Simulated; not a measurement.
# RuAl2 at 8 levels of theory: results, times and hardware

RuAl2 has 3 atoms, and is taken here with a charge of −1 and with spin multiplicity 4, which need not be its ground state. A run at the RPA@PBE/def2-TZVPD level (126 basis functions) took 3.1 s, on 4 threads of an Arm Neoverse V1, building on an earlier run. Every run below took under a minute.

Neighbour distances: Ru–Al 2.36 Å, Al–Al 2.67 Å. Single points, run with an electronic-structure code. Settings: def2-TZVPD (126 functions); unrestricted; no search from other starts; core potential; started from an earlier run. Each one ran with 4 threads of an Arm Neoverse V1.

| Method | Energy (hartree) | Correlation energy (hartree) | Wall time | Notes |
| --- | --- | --- | --- | --- |
| PBE-D4 | −579.55036 | – | 2.3 s |  |
| r²SCAN-D4 | −579.76508 | – | 12 s |  |
| HF | −577.94287 | – | 7.0 s |  |
| LC-ωPBE | −579.56212 | – | 8.0 s |  |
| r²SCANh-D4 | −579.73567 | – | 15 s |  |
| ωB97M-V | −579.62893 | – | 44 s |  |
| MP2 | −578.50105 | −0.55818 | 2.7 s | 10 frozen orbitals |
| RPA@PBE | −578.79089 | −0.93802 | 3.1 s | 10 frozen orbitals |

No ratio to PBE-D4 is drawn for the higher levels, because of a start from an earlier run. The highest filled level lies above zero in at least one run, where the extra charge is then held only by the finite basis. ⟨S²⟩ of the unrestricted determinant reaches 5.08, against 3.75 for a pure spin state.

The RPA@PBE run was launched with `dft run in.yaml --threads 4 --pin off --events-out ev --progress --plain --max-ram 3916MiB`.

Each time is the wall time of a single run on a shared host, where other jobs can slow it. The times of the program are those of a development build of December 2026. The results hold for the settings shown, and need not be converged.
